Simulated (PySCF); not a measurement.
# How long does CAM-B3LYP take for LaPH3?

LaPH3 has 5 atoms, and is taken here with a charge of +3 and with spin multiplicity 1. A run at the CAM-B3LYP level (66 basis functions) finished in 2.7 s in PySCF, on 2 threads of an Arm Neoverse V1, building on an earlier run.

Neighbour distances: La–P 3.06 Å, P–H 1.43 Å. Single points with forces, run with PySCF 2.14.0. Settings: La lcecp-1-SVP with ECP46, P def2-SVP, H def2-SVP (66 functions); density fitting; started from an earlier run. Each one ran with 2 threads of an Arm Neoverse V1.
- TPSS: 3.1 s; energy −373.39614 hartree, HOMO–LUMO gap 2.82 eV
- CAM-B3LYP: 2.7 s; energy −373.31347 hartree, HOMO–LUMO gap 6.60 eV

No ratio is drawn from the two times, because of a start from an earlier run.

The CAM-B3LYP run was launched with `OMP_NUM_THREADS=2 python run.py`.

Each time is the wall time of a single run on a shared host, where other jobs can slow it. The results hold for the settings shown, and need not be converged.
